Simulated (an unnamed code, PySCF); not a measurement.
# CBrCl3: results and run times by method

CBrCl3 has 5 atoms, and is taken here with a charge of +1 and with spin multiplicity 2. A run at the MP2/pcseg-2 level (175 basis functions) needed 4.8 min in the unnamed code, on 1 thread of an Intel Xeon Platinum 8259CL (Cascade Lake).

Neighbour distances: C–Br 1.94 Å, C–Cl 1.76 Å. Single points, run with the unnamed code. Settings: unrestricted. Each run used 1 thread of an Intel Xeon Platinum 8259CL (Cascade Lake).
- r²SCAN (cc-pVTZ, 175 functions): 4.3 min; energy −3992.44088 hartree
- MP2 (pcseg-2, 175 functions; 25 frozen orbitals; density fitting): 4.8 min; energy −3989.32898 hartree, correlation energy −0.90305 hartree

No cost ratio is given, since the runs differ in settings.

Another geometry was used too. Neighbour distances: C–Br 1.94 Å, C–Cl 1.77 Å. Single point, computed with PySCF 2.14.0 (with in-house routines). Settings: ma-def2-TZVP (210 functions); unrestricted; density fitting. ωB97X-D3(BJ) result: energy −3992.42931 hartree.

The MP2/pcseg-2 run was launched with `dft run job.yaml --threads 1 --pin off --max-ram 3480MiB --events-out events.jsonl --progress --plain --runs-dir runs`.

Times are wall-clock times, each measured once on a host shared with other jobs, which makes it rough. The times of the unnamed code are those of a development build of December 2026. Unless noted, its times include a search for a lower state from other starts. The results hold for the settings shown, and need not be converged.
